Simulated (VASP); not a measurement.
# Si3Te at 2 levels of theory: results, times and hardware

The system is a periodic cell of composition Si3Te. A run at the r²SCAN level (4 atoms, 8×8×7 k mesh) finished in 28 min in VASP, with 1 MPI rank on an AMD EPYC (Zen 3).

Starting cell: 8 atoms, space group P1, edges of 5.775, 5.537 and 5.742 Å, angles of 91.4°, 117.1° and 89.1°, 20.42 Å³ per atom. Relaxation of cell and atoms, run with VASP 6.6.1. Settings: plane waves to 500 eV with PAW (Si, Te); a 6×4×6 k mesh; no spin polarisation. PBE took 73 min with 1 MPI rank on an AMD EPYC (Zen 5). Result: relaxed volume 20.89 Å³/atom, no gap.

Another cell: 4 atoms, space group I4/mmm, edges of 4.827, 4.827 and 5.790 Å, angles of 65.4°, 65.4° and 90°, 27.24 Å³ per atom. Single point with forces and stress, computed with VASP 6.6.1. Settings: plane waves to 550 eV with PAW (Si, Te); an 8×8×7 k mesh; no spin polarisation; symmetry off. r²SCAN took 28 min with 1 MPI rank on an AMD EPYC (Zen 3). Result: no gap, pressure −10.7 GPa.

The time of r²SCAN includes a first step with PBE, which took 6.1 min.

Each step of the r²SCAN run was launched with `mpirun -np 1 vasp_std > vasp.out`.

Each time is the wall time of a single run on a shared host, where other jobs can slow it. Results belong to these settings; their convergence is not shown here.
